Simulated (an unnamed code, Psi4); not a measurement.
# How long does CCSD(T) take for CH3InN?

CH3InN has 6 atoms, and is taken here with a charge of −1 and with spin multiplicity 1. A run at the CCSD(T)/def2-TZVPPD level (181 basis functions) needed 36 s in the unnamed code, on 4 threads of an Arm Neoverse V1, building on an earlier run.

Neighbour distances: In–C 2.23 Å, C–N 1.16 Å, In–H 1.76 Å. Single points, computed with the unnamed code. Settings: no search from other starts. Each run used 4 threads of an Arm Neoverse V1.

| Method | Basis | Energy (hartree) | Correlation energy (hartree) | HOMO–LUMO gap (eV) | Wall time | Notes |
| --- | --- | --- | --- | --- | --- | --- |
| LDA | def2-TZVPD (157 functions) | −283.71445 | – | 5.00 | 0.96 s | core potential; started from an earlier run |
| PBE-D4 | def2-TZVPD (157 functions) | −284.74325 | – | 4.92 | 1.4 s | core potential; started from an earlier run |
| B97M-V | def2-TZVPD (157 functions) | −284.86423 | – | 5.34 | 4.6 s | core potential; started from an earlier run |
| r²SCAN-D4 | def2-TZVPD (157 functions) | −284.87569 | – | 5.87 | 2.4 s | core potential; started from an earlier run |
| HF | STO-3G (40 functions) | −5775.67085 | – | 19.11 | 0.25 s |  |
| B3LYP-D4 | def2-TZVPD (157 functions) | −284.94387 | – | 6.08 | 1.9 s | core potential; started from an earlier run |
| HSE06-D4 | def2-TZVPD (157 functions) | −284.73748 | – | 5.81 | 1.8 s | core potential; started from an earlier run |
| ωB97X-V | def2-TZVPD (157 functions) | −284.81352 | – | 9.60 | 4.4 s | core potential; started from an earlier run |
| B2PLYP | def2-TZVPD (157 functions) | −284.57081 | – | – | 3.3 s | 6 frozen orbitals; core potential; started from an earlier run |
| MP2 | def2-TZVPD (157 functions) | −283.98210 | −0.65253 | – | 1.9 s | 6 frozen orbitals; core potential; started from an earlier run |
| RPA@PBE | def2-TZVPD (157 functions) | −284.28871 | −1.00234 | – | 3.5 s | 6 frozen orbitals; core potential; started from an earlier run |
| CCSD(T) | def2-TZVPPD (181 functions) | −284.03269 | −0.70281 | – | 36 s | 6 frozen orbitals; core potential; started from an earlier run |

No ratio to PBE-D4/def2-TZVPD is drawn for the higher levels, because of different settings or a start from an earlier run.

Another geometry was used too. Neighbour distances: In–C 2.22 Å, C–N 1.16 Å, In–H 1.74 Å. Single points, computed with Psi4 1.11. Each run used 1 thread of an Intel Xeon Platinum 8259CL (Cascade Lake).

| Method | Basis | Energy (hartree) | Correlation energy (hartree) | HOMO–LUMO gap (eV) | Notes |
| --- | --- | --- | --- | --- | --- |
| BLYP | 3-21G (55 functions) | −5811.34502 | – | 6.54 |  |
| M06-2X | def2-TZVP (130 functions) | −284.74557 | – | 8.61 | core potential |
| MP2 | def2-TZVP (130 functions) | −283.97512 | −0.64712 | – | 6 frozen orbitals; unrestricted; density fitting; core potential; density fitting for correlation |

No ratio to BLYP/3-21G is drawn for M06-2X/def2-TZVP or MP2/def2-TZVP, since the runs differ in settings.

The CCSD(T)/def2-TZVPPD run was launched with `dft run in.yaml --threads 4 --pin off --events-out ev --progress --plain --max-ram 3916MiB`.

Times are wall-clock times, each measured once on a shared host, where other jobs can slow it. The times of the unnamed code are those of a development build of December 2026. The results hold for the settings shown, and need not be converged.
